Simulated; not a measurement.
# C4H4ClFSi at 3 levels of theory: results, times and hardware

C4H4ClFSi (SMILES F[Si]1(Cl)C=CC=C1) has 11 atoms, and is taken here as neutral and with spin multiplicity 1. A run at the CCSD(T)/def2-SVP level (126 basis functions) finished in 25 s, on 2 threads of an Intel Xeon at 2.7 GHz.

Neighbour distances include: Si–Cl 2.07 Å, Si–F 1.63 Å, Si–C 1.87 Å, C–C 1.35 to 1.50 Å. Single points, computed with an electronic-structure code. Each run used 2 threads of an Intel Xeon at 2.7 GHz.
- MP2 (def2-TZVPP, 295 functions; 15 frozen orbitals): 15 s; energy −1003.06466 hartree, correlation energy −1.17066 hartree
- CCSD(T) (def2-SVP, 126 functions; 15 frozen orbitals): 25 s; energy −1002.32820 hartree, correlation energy −1.00021 hartree

No ratio is drawn from the two times, since the runs differ in settings.

Another geometry was used too. Neighbour distances include: Si–Cl 2.00 Å, Si–F 1.62 Å, Si–C 1.89 Å, C–C 1.34 to 1.46 Å. Single point, run with an electronic-structure code. Settings: def2-SVP (126 functions); no search from other starts. r²SCAN-D4 took 2.5 s on 2 threads of an Intel Xeon at 2.7 GHz. Result: energy −1003.83069 hartree.

The CCSD(T)/def2-SVP run was launched with `dft run input.yaml --threads 2 --pin off --max-ram 4350MiB --events-out events.jsonl --progress --plain --runs-dir runs`.

Times are wall-clock times, each measured once on a host shared with other jobs, which makes it rough. The times of the program are those of a development build of December 2026. Unless noted, its times include a search for a lower state from other starts. The results hold for the settings shown, and need not be converged.
